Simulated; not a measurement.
# What PBE and HSE06 cost for Al48N47

The system is a supercell of composition Al48N47 with a charge of −1 per cell. A run at the HSE06 level (95 atoms, 1×1×1 shifted k mesh) finished in 2.9 min, on 8 threads of an Intel Xeon 6975P-C (Granite Rapids), building on an earlier run.

Cell: 95 atoms, edges of 10.842, 10.842 and 10.035 Å, angles of 90°, 90° and 120°, 10.75 Å³ per atom. Single points with forces, run with an electronic-structure code. Settings: spin-polarised; total moment held. Each run used 8 threads of an Intel Xeon 6975P-C (Granite Rapids).

| Method | Basis | k mesh | Gap (eV) | Largest force (eV/Å) | Net moment (μB) | Wall time | Notes |
| --- | --- | --- | --- | --- | --- | --- | --- |
| PBE | PAW (an earlier set), 420 eV | 2×2×2 shifted | 0.76 | 0.048 | 2.00 | 42 s | started from an earlier run; also populations, field gradients and analysis of states |
| r²SCAN | PAW (an earlier set), 500 eV | 1×1×1 shifted | 1.26 | 0.163 | 2.00 | 21 s |  |
| HSE06 | PAW (an earlier set), 420 eV | 1×1×1 shifted | 1.56 | 0.244 | 2.00 | 2.9 min | started from an earlier run; also populations, field gradients and analysis of states |

No ratio to PBE is drawn for r²SCAN or HSE06, since the runs differ in settings.

The HSE06 run was launched with `dft run input.yaml --threads 8 --pin off --max-ram 19783MiB --backend cpu --events-out ev --progress --plain --runs-dir out`.

Times are wall-clock times, each measured once on a shared host, where other jobs can slow it. The times of the program are those of a development build of December 2026. With spin, its times can include a search for a lower state. Gaps lie between the cell's highest filled and lowest empty level on the k mesh. Results belong to these settings; their convergence is not shown here.
